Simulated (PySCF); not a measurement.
# C2H4Cl4Si2: results and run times by method

C2H4Cl4Si2 has 12 atoms, and is taken here as neutral and with spin multiplicity 1. An NMR calculation at the B3LYP/pcSseg-1 level (198 basis functions) took 46 s in PySCF, on 1 thread of an Arm Neoverse N1. Every run below took under five minutes.

Neighbour distances: Si–Cl 2.06 Å, Si–Si 2.59 Å, Si–C 1.89 Å, C–H 1.10 Å. NMR calculations, run with PySCF 2.14.0 (with in-house routines). Settings: pcSseg-1 (198 functions); density fitting. Hardware for each run: 1 thread of an Arm Neoverse N1.

| Method | Mean C shielding (ppm) | Mean H shielding (ppm) | HOMO–LUMO gap (eV) | Wall time | Notes |
| --- | --- | --- | --- | --- | --- |
| B3LYP | 146.3 | 29.77 | 7.38 | 46 s |  |
| PBE0 | 152.4 | 29.59 | 7.77 | 60 s | also field gradients and fields on a grid |

No cost ratio is given, since the runs differ in settings.

Each time is the wall time of a single run on a host shared with other jobs, which makes it rough. Results belong to these settings; their convergence is not shown here.
